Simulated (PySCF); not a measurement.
# SF5 at 9 levels of theory: results, times and hardware

SF5 has 6 atoms, and is taken here with a charge of +1 and with spin multiplicity 1. A run at the CCSD(T)/def2-TZVPP level (197 basis functions) finished in 8.6 min in PySCF, on 2 threads of an Intel Xeon 6975P-C (Granite Rapids). Every run below took under ten minutes.

Neighbour distances: S–F 1.50 to 1.53 Å. Single points, run with PySCF 2.14.0. Settings: def2-TZVPP (197 functions); density fitting. Each one ran with 2 threads of an Intel Xeon 6975P-C (Granite Rapids).

| Method | Energy (hartree) | Correlation energy (hartree) | HOMO–LUMO gap (eV) | Wall time | Notes |
| --- | --- | --- | --- | --- | --- |
| PBE-D4 | −896.58285 | – | 7.74 | 7.2 s |  |
| SVWN5 | −892.74232 | – | 7.64 | 4.8 s |  |
| r²SCAN-D4 | −896.98519 | – | 8.70 | 9.9 s |  |
| B3LYP-D4 | −897.20255 | – | 10.64 | 5.7 s |  |
| PBE0-D4 | −896.59619 | – | 11.42 | 5.7 s |  |
| ωB97M-V | −897.06924 | – | 16.38 | 30 s |  |
| PBE-QIDH | −896.44854 | – | – | 6.3 s | 10 frozen orbitals |
| MP2 | −895.93969 | −1.44301 | – | 1.6 s | 10 frozen orbitals |
| CCSD(T) | −895.98443 | −1.48776 | – | 8.6 min | 10 frozen orbitals |

On like hardware and at like settings, ωB97M-V took about 4.2 times as long as PBE-D4, PBE-QIDH about 0.88 times and CCSD(T) about 71 times. A ratio under one can come from fewer iterations or a quieter host. No ratio to PBE-D4 is drawn for MP2, because of a very short run. MP2 gives 97 % of the correlation energy of CCSD(T).

The CCSD(T) run was launched with `python input.py`.

Each time is the wall time of a single run on a shared host, where other jobs can slow it. Results belong to these settings; their convergence is not shown here.
